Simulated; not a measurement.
The cost of calculations on CLiOS

CLiOS has 4 atoms, and is taken here with a charge of +1 and with spin multiplicity 1. A run at the CCSD(T)/def2-TZVPPD level (150 basis functions) took 5.5 s, on 2 threads of an Arm Neoverse V2. Every run below took under ten seconds.

Neighbour distances: C–S 1.52 Å, C–O 1.18 Å, Li–O 1.81 Å. Single points, computed with an electronic-structure code. Hardware for each run: 2 threads of an Arm Neoverse V2.

Method     Basis                        Energy (hartree)  Correlation energy (hartree)  Wall time  Notes
BLYP-D4    def2-TZVPPD (150 functions)  −518.92222        –                             1.4 s
PBE-D4     def2-TZVPPD (150 functions)  −518.61721        –                             1.7 s
B97M-V     def2-TZVPPD (150 functions)  −518.83145        –                             3.8 s
r²SCAN-D4  def2-TZVPPD (150 functions)  −518.84149        –                             2.3 s
HF         STO-3G (24 functions)        −511.64214        –                             0.10 s
B3LYP-D4   def2-TZVPPD (150 functions)  −518.95195        –                             1.8 s
HSE06-D4   def2-TZVPPD (150 functions)  −518.62944        –                             1.7 s
ωB97M-V    def2-TZVPPD (150 functions)  −518.86930        –                             4.7 s
B2PLYP     def2-TZVPPD (150 functions)  −518.72268        –                             2.5 s      7 frozen orbitals
MP2        def2-QZVPPD (243 functions)  −518.24721        −0.61566                      4.5 s      7 frozen orbitals
CCSD(T)    def2-TZVPPD (150 functions)  −518.23045        −0.61478                      5.5 s      7 frozen orbitals

On like hardware and at like settings, ωB97M-V/def2-TZVPPD took about 2.8 times as long as PBE-D4/def2-TZVPPD, B2PLYP/def2-TZVPPD about 1.5 times and CCSD(T)/def2-TZVPPD about 3.3 times. No ratio to PBE-D4/def2-TZVPPD is drawn for MP2/def2-QZVPPD, since the runs differ in settings.

The CCSD(T)/def2-TZVPPD run was launched with:
    dft run in.yaml --threads 2 --pin off --events-out ev --progress --plain --max-ram 5222MiB

Each time is the wall time of a single run on a host shared with other jobs, which makes it rough. The times of the program are those of a development build of December 2026. Unless noted, its times include a search for a lower state from other starts. The results hold for the settings shown, and need not be converged.
